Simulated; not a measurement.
# The cost of calculations on SnPS3

The system is a crystal of composition SnPS3. A run at the r²SCAN level (20 atoms, 6×4×4 k mesh) finished in 5.0 min, on 1 thread of an Arm Neoverse V2. Every run below took under ten minutes.

Cell: 20 atoms, space group P2_1/c, edges of 6.631, 7.731 and 11.407 Å, angles of 90°, 124.1° and 90°, 24.22 Å³ per atom. Single points with forces, stress, populations and field gradients, run with an electronic-structure code. Settings: a 6×4×4 k mesh; no spin polarisation. Each run used 1 thread of an Arm Neoverse V2.

| Method | Basis | Gap (eV) | Pressure (GPa) | Largest force (eV/Å) | Wall time |
| --- | --- | --- | --- | --- | --- |
| LDA | PAW, 420 eV | 1.69 | −3.7 | 0.172 | 2.5 min |
| PBE | PAW, 420 eV | 1.79 | 0.3 | 0.101 | 2.5 min |
| r²SCAN | PAW, 500 eV | 2.03 | −1.2 | 0.203 | 5.0 min |

No ratio to PBE is drawn for r²SCAN, since the runs differ in settings.

The r²SCAN run was launched with `dft run input.yaml --threads 1 --pin off --max-ram 3072MiB --backend cpu --events-out ev --progress --plain --runs-dir out`.

Times are wall-clock times, each measured once on a shared host, where other jobs can slow it. The times of the program are those of a development build of December 2026. Gaps are read on the k mesh, which can miss the band edges. The results hold for the settings shown, and need not be converged.
